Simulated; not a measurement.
# Ge2Te4: results and run times by method

Ge2Te4 has 6 atoms, and is taken here as neutral and with spin multiplicity 3, which need not be its ground state. A run at the PBE0-D4/def2-SVP level (168 basis functions) finished in 23 s, on 4 threads of an Arm Neoverse V2.

Neighbour distances: Te–Te 2.75 Å, Ge–Te 2.40 to 2.59 Å. Single points, computed with an electronic-structure code. Settings: def2-SVP (168 functions); unrestricted; no search from other starts; core potential. Each run used 4 threads of an Arm Neoverse V2.
- PBE-D4 (started from an earlier run): 14 s; energy −5225.06533 hartree
- r²SCAN-D4 (started from an earlier run): 59 s; energy −5226.09963 hartree
- PBE0-D4: 23 s; energy −5225.21645 hartree

No ratio to PBE-D4 is drawn for r²SCAN-D4 or PBE0-D4, because of different settings or a start from an earlier run.

The PBE0-D4 run was launched with `dft run in.yaml --threads 4 --pin off --events-out ev --progress --plain --max-ram 4787MiB`.

Each time is the wall time of a single run on a host shared with other jobs, which makes it rough. The times of the program are those of a development build of December 2026. The results hold for the settings shown, and need not be converged.
